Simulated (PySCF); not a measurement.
# C5H10P: results and run times by method

C5H10P (SMILES C=CC[P-]CC) has 16 atoms, and is taken here with a charge of −1 and with spin multiplicity 1. An NMR calculation at the PBE0/pcSseg-1 level (159 basis functions) took 18 s in PySCF, on 1 thread of an Arm Neoverse V2. Every run below took under a minute.

Neighbour distances: C–P 1.88 to 1.90 Å, C–C 1.33 to 1.52 Å, C–H 1.08 to 1.10 Å. NMR calculations, computed with PySCF 2.14.0 (with in-house routines). Settings: density fitting. Each run used 1 thread of an Arm Neoverse V2.
- CAM-B3LYP (aug-cc-pVDZ, 232 functions): 33 s; mean C shielding 131.3 ppm, mean H shielding 29.08 ppm, HOMO–LUMO gap 3.43 eV
- PBE0 (pcSseg-1, 159 functions; also field gradients and a triplet excitation): 18 s; mean C shielding 122.8 ppm, mean H shielding 29.31 ppm, HOMO–LUMO gap 3.69 eV

No ratio is drawn from the two times, since the runs differ in settings.

Times are wall-clock times, each measured once on a host shared with other jobs, which makes it rough. The results hold for the settings shown, and need not be converged.
